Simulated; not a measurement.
# How long does CCSD(T) take for Si4H11O4Cl?

Si4H11O4Cl has 20 atoms, and is taken here as neutral and with spin multiplicity 1. A run at the CCSD(T)/def2-TZVPP level (488 basis functions) finished in 40 s, on one NVIDIA H100 GPU and 4 threads of an AMD EPYC 7R13 (Zen 3).

Neighbour distances: Si–Cl 2.14 Å, Si–O 1.62 to 1.87 Å, Si–H 1.48 to 1.49 Å, O–H 0.96 to 1.12 Å. The geometry comes from a search for a transition state. Single points, computed with an electronic-structure code.

| Method | Basis | Energy (hartree) | Correlation energy (hartree) | HOMO–LUMO gap (eV) | Wall time | Hardware | Notes |
| --- | --- | --- | --- | --- | --- | --- | --- |
| BLYP-D4 | def2-TZVPP (488 functions) | −1926.12805 | – | – | 11 s | 1 × NVIDIA H100 + 4 threads, AMD EPYC 7R13 (Zen 3) |  |
| PBE-D4 | def2-TZVPP (488 functions) | −1925.05464 | – | – | 9.0 s | 1 × NVIDIA H100 + 4 threads, AMD EPYC 7R13 (Zen 3) |  |
| B97M-V | def2-TZVPP (488 functions) | −1925.66474 | – | – | 9.0 s | 1 × NVIDIA H100 + 4 threads, AMD EPYC 7R13 (Zen 3) |  |
| r²SCAN-D4 | def2-TZVPP (488 functions) | −1925.89778 | – | – | 8.0 s | 1 × NVIDIA H100 + 4 threads, AMD EPYC 7R13 (Zen 3) |  |
| HF | STO-3G (76 functions) | −1898.93486 | – | – | 1.4 s | 4 threads, AMD EPYC 7R13 (Zen 3) |  |
| B3LYP-D4 | def2-TZVPP (488 functions) | −1926.30994 | – | – | 9.5 s | 1 × NVIDIA H100 + 4 threads, AMD EPYC 7R13 (Zen 3) |  |
| PBE0-D4 | def2-TZVPP (488 functions) | −1925.21547 | – | 8.06 | 10 s | 1 × NVIDIA H100 + 4 threads, AMD EPYC 7R13 (Zen 3) |  |
| ωB97M-V | def2-TZVPP (488 functions) | −1925.96954 | – | – | 18 s | 1 × NVIDIA H100 + 4 threads, AMD EPYC 7R13 (Zen 3) |  |
| B2PLYP | def2-TZVPP (488 functions) | −1925.36465 | – | – | 16 s | 1 × NVIDIA H100 + 4 threads, AMD EPYC 7R13 (Zen 3) | 29 frozen orbitals |
| MP2 | def2-QZVPP (908 functions) | −1923.45432 | −1.80115 | – | 16 s | 1 × NVIDIA H100 + 4 threads, AMD EPYC 7R13 (Zen 3) | 29 frozen orbitals |
| RPA@PBE | def2-TZVPP (488 functions) | −1924.18891 | −2.73826 | – | 14 s | 1 × NVIDIA H100 + 4 threads, AMD EPYC 7R13 (Zen 3) | 29 frozen orbitals |
| CCSD(T) | def2-TZVPP (488 functions) | −1923.39407 | −1.80635 | – | 40 s | 1 × NVIDIA H100 + 4 threads, AMD EPYC 7R13 (Zen 3) | 29 frozen orbitals |

No ratio to PBE-D4/def2-TZVPP is drawn for the higher levels, because of different settings or a GPU on a shared host. A busy host probably lengthened several of these runs.

The CCSD(T)/def2-TZVPP run was launched with `dft run in.yaml --threads 4 --pin off --events-out ev --progress --plain --max-ram 66560MiB --backend cuda --devices 0, --max-vram 37GiB`.

Times are wall-clock times, each measured once on a host shared with other jobs, which makes it rough. Other jobs may have used the GPU too. The program was a development build of December 2026, and later builds may differ in speed. Unless noted, its times include a search for a lower state from other starts. The results hold for the settings shown, and need not be converged.
